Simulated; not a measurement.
# The cost of calculations on LaTi35O72

The system is a supercell of composition LaTi35O72 with a charge of +1 per cell. A run at the r²SCAN level (108 atoms, 1×1×1 k mesh) took 4.2 s, on one NVIDIA H100 GPU and 4 threads of an AMD EPYC 7R13 (Zen 3).

Cell: 108 atoms, edges of 11.396, 11.396 and 11.091 Å, angles of 110°, 110° and 90°, 11.67 Å³ per atom. Single points with forces, run with an electronic-structure code. Settings: a 1×1×1 k mesh; no spin polarisation. Each run used one NVIDIA H100 GPU and 4 threads of an AMD EPYC 7R13 (Zen 3).

| Method | Basis | Gap (eV) | Largest force (eV/Å) | Wall time | Notes |
| --- | --- | --- | --- | --- | --- |
| PBE | PAW (an earlier set), 420 eV | 0.22 | 0.015 | 2.9 s | started from an earlier run |
| r²SCAN | PAW (an earlier set), 500 eV | 0.26 | 0.183 | 4.2 s |  |

No ratio is drawn from the two times, since the runs differ in settings.

Times are wall-clock times, each measured once on a shared host, where other jobs can slow it. Other jobs may have used the GPU too. The times of the program are those of a development build of December 2026. Gaps lie between the cell's highest filled and lowest empty level on the k mesh. Results belong to these settings; their convergence is not shown here.
